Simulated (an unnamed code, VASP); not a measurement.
# Timings for GaB3As4: PBE, HSE06 and more

The system is a crystal of composition GaB3As4. A run at the HSE06 level (8 atoms, 4×4×2 k mesh) finished in 67 s in the unnamed code, on 4 threads of an Arm Neoverse V2.

Cell: 8 atoms, space group P-4m2, edges of 3.514, 3.514 and 10.178 Å, angles of 90°, 15.71 Å³ per atom. Single points with forces, stress and bands on a path, run with the unnamed code. Settings: no spin polarisation. Each run used 4 threads of an Arm Neoverse V2.

| Method | Basis | k mesh | Gap (eV) | Pressure (GPa) | Largest force (eV/Å) | Wall time |
| --- | --- | --- | --- | --- | --- | --- |
| PBE | PAW, 420 eV | 8×8×4 | 0.50 | 2.3 | 0.218 | 11 s |
| r²SCAN | PAW, 500 eV | 8×8×4 | 0.72 | 0.0 | 0.004 | 15 s |
| HSE06 | PAW, 420 eV | 4×4×2 | 1.18 | −0.3 | 0.197 | 67 s |
| PBE0 | PAW, 420 eV | 4×4×2 | 1.87 | −0.5 | 0.182 | 64 s |

No ratio to PBE is drawn for r²SCAN, HSE06 or PBE0, since the runs differ in settings.

Starting cell: 8 atoms, space group P-4m2, edges of 3.536, 3.536 and 10.260 Å, angles of 90°, 16.04 Å³ per atom. Relaxation of cell and atoms, computed with VASP 6.6.1. Settings: plane waves to 550 eV with PAW (As, B, Ga_d); a 6×6×2 k mesh; no spin polarisation; r²SCAN with 1 MPI rank on an AMD EPYC (Zen 5). Result: relaxed volume 15.74 Å³/atom, gap 0.72 eV.

r²SCAN includes a first relaxation with PBE.

The HSE06 run was launched with `dft run input.yaml --threads 4 --pin off --max-ram 6451MiB --backend cpu --events-out ev --progress --plain --runs-dir out`.

Times are wall-clock times, each measured once on a host shared with other jobs, which makes it rough. The unnamed code was a development build of December 2026, and later builds may differ in speed. Gaps are read on the k mesh, which can miss the band edges. Results belong to these settings; their convergence is not shown here.
